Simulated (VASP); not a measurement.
# How long does r²SCAN take for Mg3Rh?

The system is a crystal of composition Mg3Rh. A run at the r²SCAN level (4 atoms, 4×4×4 k mesh) finished in 42 s in VASP, with 1 MPI rank on an AMD EPYC (Zen 5). Every run below took under a minute.

Cell: 4 atoms, space group Pm-3m, edges of 4.111 Å, angles of 90°, 17.37 Å³ per atom. Single points, computed with VASP 6.6.1. Settings: plane waves to 520 eV with PAW (Mg, Rh_pv); no spin polarisation.

| Method | k mesh | Gap (eV) | Pressure (GPa) | Wall time | Hardware |
| --- | --- | --- | --- | --- | --- |
| PBEsol | 6×6×6 | none | −0.7 | 8.7 s | 1 MPI rank, Intel Xeon 6975P-C (Granite Rapids) |
| r²SCAN | 4×4×4 | none | −0.3 | 42 s | 1 MPI rank, AMD EPYC (Zen 5) |

No ratio is drawn from the two times, since the runs differ in hardware and settings. The time of r²SCAN includes a first step with PBE, which took 8.6 s.

Each step of the r²SCAN run was launched with `mpirun -np 1 vasp_std > vasp.out`.

Times are wall-clock times, each measured once on a shared host, where other jobs can slow it. Results belong to these settings; their convergence is not shown here.
